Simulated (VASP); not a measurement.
# The cost of calculations on YAuB

The system is a crystal of composition YAuB. A run at the r²SCAN level (6 atoms, 7×7×4 k mesh) needed 9.3 min in VASP, with 1 MPI rank on an AMD EPYC (Zen 5).

Cell: 6 atoms, space group P6_3mc, edges of 4.103, 4.103 and 7.220 Å, angles of 90°, 90° and 120°, 17.54 Å³ per atom. Single point with forces and stress, run with VASP 6.6.1. Settings: plane waves to 500 eV with PAW (Au, B, Y_sv); a 10×10×5 k mesh; no spin polarisation. PBE took 6.1 min with 1 MPI rank on an Intel Xeon. Result: no gap, pressure −1.1 GPa, largest force 0.621 eV/Å.

The forces show that the atoms are well away from equilibrium.

Another cell: 6 atoms, space group P6_3mc, edges of 4.049, 4.049 and 7.125 Å, angles of 90°, 90° and 120°, 16.85 Å³ per atom. Single point with forces and stress, computed with VASP 6.6.1. Settings: plane waves to 550 eV with PAW (Au, B, Y_sv); a 7×7×4 k mesh; no spin polarisation. r²SCAN took 9.3 min with 1 MPI rank on an AMD EPYC (Zen 5). Result: no gap, pressure 3.5 GPa, largest force 0.606 eV/Å.

The forces show that the atoms are well away from equilibrium. The time of r²SCAN includes a first step with PBE, which took 2.2 min.

Each step of the r²SCAN run was launched with `mpirun -np 1 vasp_std > vasp.out`.

Each time is the wall time of a single run on a host shared with other jobs, which makes it rough. The results hold for the settings shown, and need not be converged.
